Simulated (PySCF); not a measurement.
C6H5O2 at 3 levels of theory: results, times and hardware

C6H5O2 (SMILES C=C(C)C#CC(=O)[O-]) has 13 atoms, and is taken here with a charge of −1 and with spin multiplicity 1. A TDDFT calculation at the HSE06/def2-SVPD level (206 basis functions) took 1.8 min in PySCF, on 1 thread of an Intel Xeon at 2.5 GHz.

Neighbour distances: C–O 1.23 to 1.24 Å, C–C 1.21 to 1.52 Å, C–H 1.08 to 1.09 Å. TDDFT calculations with polarisability, computed with PySCF 2.14.0 (with in-house routines). Settings: def2-SVPD (206 functions); density fitting.

Method     Lowest singlet excitation (eV)  HOMO–LUMO gap (eV)  Wall time  Hardware                                               Notes
CAM-B3LYP  4.79                            7.25                30 s       1 thread, Intel Xeon Platinum 8488C (Sapphire Rapids)  3 singlets
HSE06      4.10                            4.11                1.8 min    1 thread, Intel Xeon at 2.5 GHz                        1 singlet
PBE0       4.19                            4.86                85 s       1 thread, Intel Xeon at 2.5 GHz                        6 singlets and 2 triplets; also fields on a grid

No ratio to CAM-B3LYP is drawn for HSE06 or PBE0, since the runs differ in hardware and settings.

Each time is the wall time of a single run on a shared host, where other jobs can slow it. The results hold for the settings shown, and need not be converged.
